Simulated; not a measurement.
What PBE and HSE06 cost for VSi46C48

The system is a supercell of composition VSi46C48. A run at the HSE06 level (95 atoms, 1×1×1 shifted k mesh) needed 4.4 min, on 8 threads of an Intel Xeon 6975P-C (Granite Rapids), building on an earlier run. Every run below took under five minutes.

Cell: 95 atoms, edges of 10.718, 10.718 and 10.129 Å, angles of 90°, 90° and 120°, 10.61 Å³ per atom. Single points with forces, run with an electronic-structure code. Settings: spin-polarised; total moment held. Each one ran with 8 threads of an Intel Xeon 6975P-C (Granite Rapids).

Method  Basis                         k mesh         Gap (eV)  Largest force (eV/Å)  Net moment (μB)  Wall time  Notes
PBE     PAW (an earlier set), 420 eV  2×2×2 shifted  0.42      0.086                 3.00             50 s       started from an earlier run; also populations, field gradients and analysis of states
r²SCAN  PAW (an earlier set), 500 eV  1×1×1 shifted  0.99      0.276                 3.00             24 s
HSE06   PAW (an earlier set), 420 eV  1×1×1 shifted  –         0.721                 –                4.4 min    started from an earlier run; also populations, field gradients and analysis of states

No ratio to PBE is drawn for r²SCAN or HSE06, since the runs differ in settings. At one k point in this cell, the results of HSE06 may be off.

The HSE06 run was launched with:
    dft run input.yaml --threads 8 --pin off --max-ram 19783MiB --backend cpu --events-out ev --progress --plain --runs-dir out

Times are wall-clock times, each measured once on a shared host, where other jobs can slow it. The program was a development build of December 2026, and later builds may differ in speed. With spin, its times can include a search for a lower state. Gaps lie between the cell's highest filled and lowest empty level on the k mesh. Some runs may not have reached the lowest state. Results belong to these settings; their convergence is not shown here.
